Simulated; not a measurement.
# What PBE and r²SCAN cost for GaP

The system is a crystal of composition GaP. A run at the r²SCAN level (2 atoms, 18×18×18 k mesh) took 53 s, on 1 thread of an Arm Neoverse V1. Every run below took under a minute.

Starting cell: 4 atoms, space group Cmc2_1, edges of 3.671, 3.671 and 7.188 Å, angles of 90°, 90° and 76.5°, 23.55 Å³ per atom. Relaxation of cell and atoms, run with an electronic-structure code. Settings: plane waves to 420 eV with PAW; a 6×6×4 k mesh; no spin polarisation. PBE took 48 s on 1 thread of an Intel Xeon 6975P-C (Granite Rapids). Result: relaxed volume 18.36 Å³/atom, no gap.

Another cell: 2 atoms, space group I4mm, edges of 3.932 Å, angles of 127.8°, 127.8° and 77°, 18.43 Å³ per atom. Single point with forces and stress, run with an electronic-structure code. Settings: plane waves to 500 eV with PAW; an 18×18×18 k mesh; no spin polarisation. r²SCAN took 53 s on 1 thread of an Arm Neoverse V1. Result: no gap, pressure −2.2 GPa, largest force 0.071 eV/Å.

The r²SCAN run was launched with `dft run input.yaml --threads 1 --pin off --max-ram 2560MiB --backend cpu --events-out ev --progress --plain --runs-dir out`.

Times are wall-clock times, each measured once on a host shared with other jobs, which makes it rough. The times of the program are those of a development build of December 2026. The results hold for the settings shown, and need not be converged.
